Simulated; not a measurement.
# The cost of calculations on IrP2

The system is a crystal of composition IrP2. A relaxation of cell and atoms at the r²SCAN+rVV10 level (6 atoms, 6×6×4 k mesh) took 52 s, on 2 threads of an Arm Neoverse V2. Every run below took under five minutes.

Starting cell: 6 atoms, space group Cmce, edges of 3.911, 3.911 and 5.931 Å, angles of 90°, 90° and 98°, 14.97 Å³ per atom. Relaxation of cell and atoms, run with an electronic-structure code. Settings: plane waves to 500 eV with PAW; a 6×6×4 k mesh; no spin polarisation. r²SCAN+rVV10 took 52 s on 2 threads of an Arm Neoverse V2. Result: relaxed volume 15.24 Å³/atom, no gap.

Starting cell: 6 atoms, space group Cmc2_1, edges of 3.815, 3.815 and 6.789 Å, angles of 90°, 90° and 111.8°, 15.29 Å³ per atom. Relaxation of cell and atoms, run with an electronic-structure code. Settings: plane waves to 420 eV with PAW; a 6×6×4 k mesh; no spin polarisation. PBEsol took 66 s on 2 threads of an Arm Neoverse V2. Result: relaxed volume 14.97 Å³/atom, no gap.

The r²SCAN+rVV10 run was launched with `dft run input.yaml --threads 2 --pin off --max-ram 2211MiB --backend cpu --events-out ev --progress --plain --runs-dir out`.

Times are wall-clock times, each measured once on a shared host, where other jobs can slow it. The times of the program are those of a development build of December 2026. Results belong to these settings; their convergence is not shown here.
